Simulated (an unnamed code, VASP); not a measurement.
# The cost of calculations on AgCl

The system is a crystal of composition AgCl. A run at the B3LYP level (4 atoms, 3×3×2 k mesh) took 13 min in VASP, with 1 MPI rank on an Intel Xeon Platinum 8375C (Ice Lake).

Cell: 4 atoms, space group P2_1/m, edges of 3.530, 4.011 and 5.243 Å, angles of 90°, 100.7° and 90°, 18.24 Å³ per atom. Single points with forces and stress, run with VASP 6.6.1. Settings: no spin polarisation.

| Method | Basis | k mesh | Gap (eV) | Pressure (GPa) | Largest force (eV/Å) | Wall time | Hardware | Notes |
| --- | --- | --- | --- | --- | --- | --- | --- | --- |
| PBE | PAW (Ag, Cl), 520 eV | 8×8×6 | 0.76 | 10.1 | 0.881 | 2.0 min | 1 MPI rank, Intel Xeon Platinum 8488C (Sapphire Rapids) |  |
| r²SCAN | PAW (Ag, Cl), 520 eV | 8×8×6 | 1.29 | 8.8 | 0.967 | 11 min | 1 MPI rank, Intel Xeon Platinum 8259CL (Cascade Lake) |  |
| B3LYP | PAW (Ag, Cl), 520 eV | 3×3×2 | 2.57 | 14.2 | 0.984 | 13 min | 1 MPI rank, Intel Xeon Platinum 8375C (Ice Lake) | also fields on a grid |
| HSE06 | PAW (Ag, Cl), 400 eV | 3×3×2 | 2.20 | 9.4 | 0.957 | 5.1 min | 1 MPI rank, AMD EPYC 7R13 (Zen 3) |  |
| PBE0 | PAW (Ag, Cl), 400 eV | 3×3×2 | 2.97 | 9.1 | 0.957 | 5.2 min | 1 MPI rank, AMD EPYC 7R13 (Zen 3) |  |

No ratio to PBE is drawn for the higher levels, since the runs differ in hardware or settings. From PBE to r²SCAN the gap goes from 0.76 to 1.29 eV. The forces show that the atoms are well away from equilibrium. The times of r²SCAN, B3LYP, HSE06 and PBE0 include a first step with PBE, which took 2.2 min, 25 s, 7.7 s and 9.1 s.

The starting cell is the same as above. Relaxations of the atoms, run with the unnamed code. Further output: populations, fields on a grid and field gradients. Settings: a 10×8×7 k mesh; no spin polarisation. Each run used 1 thread of an Arm Neoverse V2.

| Method | Basis | Gap (eV) |
| --- | --- | --- |
| PBE | PAW, 420 eV | 0.75 |
| r²SCAN | PAW, 500 eV | 1.34 |

Each step of the B3LYP run was launched with `mpirun -np 1 vasp_std > vasp.out`.

Each time is the wall time of a single run on a shared host, where other jobs can slow it. Gaps are read on the k mesh, which can miss the band edges. Results belong to these settings; their convergence is not shown here.
